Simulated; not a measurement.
# How long does CCSD(T) take for C2H5NSi?

C2H5NSi has 9 atoms, and is taken here as neutral and with spin multiplicity 1. A run at the CCSD(T)/def2-TZVPP level (205 basis functions) took 87 s, on 2 threads of an Arm Neoverse V1. Every run below took under five minutes.

Neighbour distances include: Si–N 1.69 Å, Si–C 1.65 Å, C–N 1.45 Å, N–H 1.01 Å. Single points, run with an electronic-structure code. Settings: def2-TZVPP (205 functions). Hardware for each run: 2 threads of an Arm Neoverse V1.
- PBE-D4: 2.5 s; energy −423.08043 hartree
- r²SCAN-D4: 5.5 s; energy −423.28692 hartree
- B3LYP-D4: 3.0 s; energy −423.42989 hartree
- PBE0-D4: 3.3 s; energy −423.10991 hartree, HOMO–LUMO gap 3.13 eV
- ωB97M-V: 11 s; energy −423.30824 hartree
- CCSD(T) (8 frozen orbitals): 87 s; energy −422.67156 hartree, correlation energy −0.72784 hartree

At the same numerical settings on the same kind of machine, r²SCAN-D4 took about 2.2 times as long as PBE-D4, ωB97M-V about 4.4 times and CCSD(T) about 34 times.

The CCSD(T) run was launched with `dft run in.yaml --threads 2 --pin off --events-out ev --progress --plain --max-ram 4352MiB`.

Each time is the wall time of a single run on a shared host, where other jobs can slow it. The times of the program are those of a development build of December 2026. Unless noted, its times include a search for a lower state from other starts. The results hold for the settings shown, and need not be converged.
